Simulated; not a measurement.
# What PBE and CCSD(T) cost for CH5AlN

CH5AlN (SMILES C[N][AlH2]) has 8 atoms, and is taken here as neutral and with spin multiplicity 2. A run at the CCSD(T)/def2-TZVPP level (174 basis functions) took 1.7 min, on 2 threads of an Arm Neoverse V1. Every run below took under five minutes.

Neighbour distances: Al–N 1.74 Å, C–N 1.39 Å, Al–H 1.58 Å, C–H 1.10 Å. Single points, run with an electronic-structure code. Settings: def2-TZVPP (174 functions); unrestricted. Hardware for each run: 2 threads of an Arm Neoverse V1.

| Method | Energy (hartree) | Correlation energy (hartree) | Wall time | Notes |
| --- | --- | --- | --- | --- |
| PBE-D4 | −338.01624 | – | 4.8 s |  |
| r²SCAN-D4 | −338.19696 | – | 10 s |  |
| B3LYP-D4 | −338.31815 | – | 6.0 s |  |
| PBE0-D4 | −338.04937 | – | 6.0 s |  |
| ωB97M-V | −338.20793 | – | 33 s |  |
| CCSD(T) | −337.64056 | −0.48548 | 1.7 min | 7 frozen orbitals |

No ratio to PBE-D4 is drawn for the higher levels, because of different settings or searches for a lower state.

The CCSD(T) run was launched with `dft run in.yaml --threads 2 --pin off --events-out ev --progress --plain --max-ram 4352MiB`.

Times are wall-clock times, each measured once on a host shared with other jobs, which makes it rough. The program was a development build of December 2026, and later builds may differ in speed. Unless noted, its times include a search for a lower state from other starts. Results belong to these settings; their convergence is not shown here.
